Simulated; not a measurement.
# How long does CCSDT(Q) take for Ga2PH?

Ga2PH has 4 atoms, and is taken here as neutral and with spin multiplicity 3, which need not be its ground state. A run at the CCSDT(Q)/cc-pVDZ level (77 basis functions) needed 2.0 min, on 1 thread of an Intel Xeon Platinum 8375C (Ice Lake). Every run below took under five minutes.

Neighbour distances: Ga–Ga 2.63 Å, Ga–P 2.36 Å, Ga–H 1.85 Å. Single points, run with an electronic-structure code. Settings: cc-pVDZ (77 functions). Each run used 1 thread of an Intel Xeon Platinum 8375C (Ice Lake).

| Method | Energy (hartree) | Correlation energy (hartree) | Dipole (D) | Wall time | Notes |
| --- | --- | --- | --- | --- | --- |
| PBE | −4190.78896 | – | – | 16 s | unrestricted |
| r²SCAN | −4191.46996 | – | 1.40 | 36 s | unrestricted; also forces |
| HF | −4187.70829 | – | – | 34 s | unrestricted |
| B3LYP | −4191.64842 | – | – | 17 s | unrestricted |
| PBE0 | −4190.89132 | – | 1.49 | 16 s | unrestricted; also forces |
| ωB97X-V | −4191.09599 | – | – | 44 s | unrestricted |
| B2PLYP | −4190.55753 | – | – | 20 s | 33 frozen orbitals; unrestricted |
| RPA@PBE | −4188.03303 | −0.38032 | – | 24 s | 33 frozen orbitals; unrestricted |
| SC-NEVPT2(10,10) | −4187.89941 | – | – | 67 s | frozen core; restricted open-shell |
| CCSD(T) | −4187.94170 | −0.23896 | – | 87 s | 33 frozen orbitals; restricted open-shell; also forces |
| CCSDT(Q) | −4187.94426 | −0.24150 | – | 2.0 min | 33 frozen orbitals; restricted open-shell |

No ratio to PBE is drawn for the higher levels, because of different settings or searches for a lower state. ⟨S²⟩ of the unrestricted determinant reaches 2.18, against 2.00 for a pure spin state. CCSDT(Q) lies 2.56 millihartree below CCSD(T).

Another geometry was used too. Neighbour distances: Ga–Ga 2.64 Å, Ga–P 2.42 Å, Ga–H 1.84 Å. The geometry need not be a minimum. Single points, run with an electronic-structure code. Settings: cc-pVDZ (77 functions); unrestricted. Each run used 1 thread of an Intel Xeon Platinum 8375C (Ice Lake).

| Method | Energy (hartree) | Correlation energy (hartree) | Wall time | Notes |
| --- | --- | --- | --- | --- |
| PBE | −4190.78895 | – | 10 s |  |
| MP2 | −4187.88611 | −0.17755 | 4.1 s | 33 frozen orbitals; no search from other starts |

No cost ratio is given, since the runs differ in settings.

The CCSDT(Q) run was launched with `dft run in.yaml --threads 1 --pin off --events-out ev --progress --plain --max-ram 2393MiB`.

Times are wall-clock times, each measured once on a shared host, where other jobs can slow it. The program was a development build of December 2026, and later builds may differ in speed. Unless noted, its times include a search for a lower state from other starts. Results belong to these settings; their convergence is not shown here.
